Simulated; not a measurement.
# K8Mg3Zn5F24: results and run times by method

The system is a periodic cell of composition K8Mg3Zn5F24. A run at the HSE06 level (40 atoms, 1×1×1 shifted k mesh) finished in 11 s, on one NVIDIA GB300 GPU and 8 threads of an Arm Neoverse V2. Every run below took under a minute.

Cell: 40 atoms, space group P4/mmm, edges of 8.061 Å, angles of 90°, 13.09 Å³ per atom. Single point with forces, populations and analysis of states, run with an electronic-structure code. Settings: plane waves to 420 eV with PAW; a 1×1×1 shifted k mesh; no spin polarisation; symmetry off. HSE06 took 11 s on one NVIDIA GB300 GPU and 8 threads of an Arm Neoverse V2. Result: gap 8.01 eV, largest force 0.083 eV/Å.

Starting cell: 40 atoms, space group P1, edges of 8.058 Å, angles of 90°, 13.08 Å³ per atom. Relaxation of the atoms and part of the cell, computed with an electronic-structure code. Further output: populations. Settings: plane waves to 420 eV with PAW; a 1×1×1 shifted k mesh; no spin polarisation; symmetry off. PBEsol took 4.1 s on one NVIDIA GB300 GPU and 8 threads of an Arm Neoverse V2. Result: relaxed volume 13.09 Å³/atom, gap 5.36 eV.

The HSE06 run was launched with `dft run in.yaml --threads 8 --pin off --max-ram 118750MiB --runs-dir r --events-out ev --progress --plain --backend cuda --devices 0,`.

Each time is the wall time of a single run on a shared host, where other jobs can slow it. Other jobs may have used the GPU too. The times of the program are those of a development build of December 2026. Gaps are read on the k mesh, which can miss the band edges. The 1×1×1 mesh is coarse, and a denser one would cost more. The results hold for the settings shown, and need not be converged.
